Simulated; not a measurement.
# Timings for C2H3BrLi: r²SCAN, CCSD(T) and more

C2H3BrLi (SMILES C=[CH][Li-][Br]) has 7 atoms, and is taken here with a charge of −1 and with spin multiplicity 1. A run at the CCSD(T)/def2-SVPD level (117 basis functions) took 11 s, on 2 threads of an Arm Neoverse V2. Every run below took under a minute.

Neighbour distances: Li–Br 2.36 Å, C–C 1.35 Å, Li–C 2.04 Å, C–H 1.10 to 1.11 Å. Single points, computed with an electronic-structure code. Each one ran with 2 threads of an Arm Neoverse V2.
- PBE0 (def2-TZVPD, 175 functions; also forces): 3.3 s; energy −2659.39355 hartree, HOMO–LUMO gap 5.09 eV
- MP2 (def2-TZVPPD, 204 functions; 11 frozen orbitals): 2.8 s; energy −2658.11818 hartree, correlation energy −0.66239 hartree
- CCSD(T) (def2-SVPD, 117 functions; 11 frozen orbitals): 11 s; energy −2657.64532 hartree, correlation energy −0.58979 hartree

No ratio to PBE0/def2-TZVPD is drawn for MP2/def2-TZVPPD or CCSD(T)/def2-SVPD, since the runs differ in settings.

Another geometry was used too. Neighbour distances: Li–Br 2.35 Å, C–C 1.33 Å, Li–C 1.96 Å, C–H 1.09 to 1.11 Å. Single point, run with an electronic-structure code. Settings: def2-SVPD (117 functions); no search from other starts. r²SCAN-D4 took 1.7 s on 2 threads of an Arm Neoverse V2. Result: energy −2659.34810 hartree.

The CCSD(T)/def2-SVPD run was launched with `dft run input.yaml --threads 2 --pin off --max-ram 4350MiB --events-out events.jsonl --progress --plain --runs-dir runs`.

Times are wall-clock times, each measured once on a shared host, where other jobs can slow it. The times of the program are those of a development build of December 2026. Unless noted, its times include a search for a lower state from other starts. Results belong to these settings; their convergence is not shown here.
